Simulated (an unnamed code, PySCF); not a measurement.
# CH4Be at 16 levels of theory: results, times and hardware

CH4Be (SMILES [BeH][CH3]) has 6 atoms, and is taken here as neutral and with spin multiplicity 3, which need not be its ground state. A run at the full CI/STO-3G level (14 basis functions) needed 34 s in the unnamed code, on 1 thread of an Arm Neoverse V1.

Neighbour distances: Be–C 1.73 Å, C–H 1.09 Å, Be–H 1.28 Å. Single points, run with the unnamed code. Settings: STO-3G (14 functions); unrestricted. Hardware for each run: 1 thread of an Arm Neoverse V1.

| Method | Energy (hartree) | Correlation energy (hartree) | Wall time | Notes |
| --- | --- | --- | --- | --- |
| BLYP | −54.27289 | – | 14 s |  |
| PBE | −54.21780 | – | 15 s |  |
| r²SCAN | −54.27634 | – | 37 s |  |
| HF | −53.89898 | – | 0.22 s |  |
| B3LYP | −54.32164 | – | 6.9 s |  |
| HSE06 | −54.22657 | – | 8.7 s |  |
| PBE0 | −54.23109 | – | 6.3 s |  |
| B2PLYP | −54.18957 | – | 11 s | 1 frozen orbital |
| MP2 | −53.95922 | −0.06023 | 0.22 s | 1 frozen orbital |
| RPA@PBE | −54.07225 | −0.20027 | 27 s | 1 frozen orbital |
| CCSD(T) | −53.99043 | −0.09145 | 0.38 s | 1 frozen orbital |
| CCSDT | −53.99082 | −0.09184 | 1.4 s | 1 frozen orbital |
| CCSDT(Q) | −53.99086 | −0.09188 | 1.6 s | 1 frozen orbital |
| CCSDTQ | −53.99087 | −0.09189 | 49 s | 1 frozen orbital |
| full CI | −53.99087 | – | 34 s | 1 frozen orbital |

No ratio to PBE is drawn for the higher levels, because of different settings or searches for a lower state. CCSDTQ lies 0.44 millihartree below CCSD(T). The T1 diagnostic reaches 0.058, so coupled cluster is less dependable here than usual.

The geometry is the same as above. Single points, computed with PySCF 2.14.0. Settings: STO-3G (14 functions); unrestricted. Each run used 1 thread of an Arm Neoverse V1.

| Method | Energy (hartree) | Correlation energy (hartree) | Dipole (D) | Notes |
| --- | --- | --- | --- | --- |
| PBE | −54.21780 | – | 1.84 |  |
| r²SCAN | −54.27633 | – | 2.17 |  |
| B3LYP | −54.32164 | – | 2.07 |  |
| B2PLYP | −54.18957 | – | – | 1 frozen orbital |
| MP2 | −53.95922 | −0.06023 | – | 1 frozen orbital |
| CISD | −53.98426 | −0.08528 | – | 1 frozen orbital |
| CCSD(T) | −53.99043 | −0.09145 | – | 1 frozen orbital |

MP2 gives 66 % of the correlation energy of CCSD(T). The T1 diagnostic reaches 0.053, so coupled cluster is less dependable here than usual.

The full CI run was launched with `dft run in.yaml --threads 1 --pin off --max-ram 2610MiB --events-out events.jsonl --progress --plain --runs-dir runs`.

Times are wall-clock times, each measured once on a shared host, where other jobs can slow it. The times of the unnamed code are those of a development build of December 2026. Unless noted, its times include a search for a lower state from other starts. The results hold for the settings shown, and need not be converged.
